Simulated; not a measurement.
The cost of calculations on Si2H4O6

Si2H4O6 has 12 atoms, and is taken here as neutral and with spin multiplicity 3, which need not be its ground state. A run at the PBE0-D4/def2-TZVP level (284 basis functions) finished in 19 s, on 4 threads of an Arm Neoverse V2. Every run below took under a minute.

Neighbour distances: Si–Si 2.40 Å, Si–O 1.63 to 1.69 Å, O–H 0.96 Å. Single points, run with an electronic-structure code. Settings: def2-TZVP (284 functions); unrestricted; no search from other starts. Hardware for each run: 4 threads of an Arm Neoverse V2.

Method   Energy (hartree)  Wall time  Notes
PBE-D4   −1032.37728       7.5 s      started from an earlier run
PBE0-D4  −1032.38579       19 s

No cost ratio is given, since the runs differ in settings.

The PBE0-D4 run was launched with:
    dft run in.yaml --threads 4 --pin off --events-out ev --progress --plain --max-ram 4787MiB

Each time is the wall time of a single run on a host shared with other jobs, which makes it rough. The times of the program are those of a development build of December 2026. The results hold for the settings shown, and need not be converged.
